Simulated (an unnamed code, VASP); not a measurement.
# How long does HSE06 take for LiSi?

The system is a crystal of composition LiSi. A run at the HSE06 level (4 atoms, 4×4×4 k mesh) needed 6.4 min in VASP, with 1 MPI rank on an Intel Xeon Platinum 8488C (Sapphire Rapids).

Cell: 4 atoms, space group Fd-3m, edges of 4.399 Å, angles of 60°, 15.05 Å³ per atom. Single points, run with VASP 6.6.1. Settings: no spin polarisation.
- PBE (plane waves to 500 eV with PAW (Li_GW, Si_GW); 4×4×4 mesh): 10 s with 1 MPI rank on an Intel Xeon Platinum 8175M (Skylake); no gap, pressure −0.9 GPa
- r²SCAN-D4 (plane waves to 830 eV with PAW (Li_sv, Si); 7×7×7 mesh): 3.6 min with 1 MPI rank on an AMD EPYC (Zen 5); no gap, pressure −1.7 GPa
- HSE06 (plane waves to 650 eV with PAW (Li_sv, Si); 4×4×4 mesh; also fields on a grid): 6.4 min with 1 MPI rank on an Intel Xeon Platinum 8488C (Sapphire Rapids); no gap, pressure −1.9 GPa

No ratio to PBE is drawn for r²SCAN-D4 or HSE06, since the runs differ in hardware and settings. The times of r²SCAN-D4 and HSE06 include a first step with PBE, which took 24 s and 7.4 s.

The starting cell is the same as above. Relaxations of cell and atoms, computed with the unnamed code. Settings: a 7×7×7 k mesh; no spin polarisation. Each run used 2 threads of an Arm Neoverse V2.
- PBE (plane waves to 420 eV with PAW): relaxed volume 15.01 Å³/atom, no gap
- r²SCAN (plane waves to 500 eV with PAW): relaxed volume 14.82 Å³/atom, no gap

Each step of the HSE06 run was launched with `mpirun -np 1 vasp_std > vasp.out`.

Times are wall-clock times, each measured once on a host shared with other jobs, which makes it rough. The unnamed code was a development build of December 2026. The results hold for the settings shown, and need not be converged.
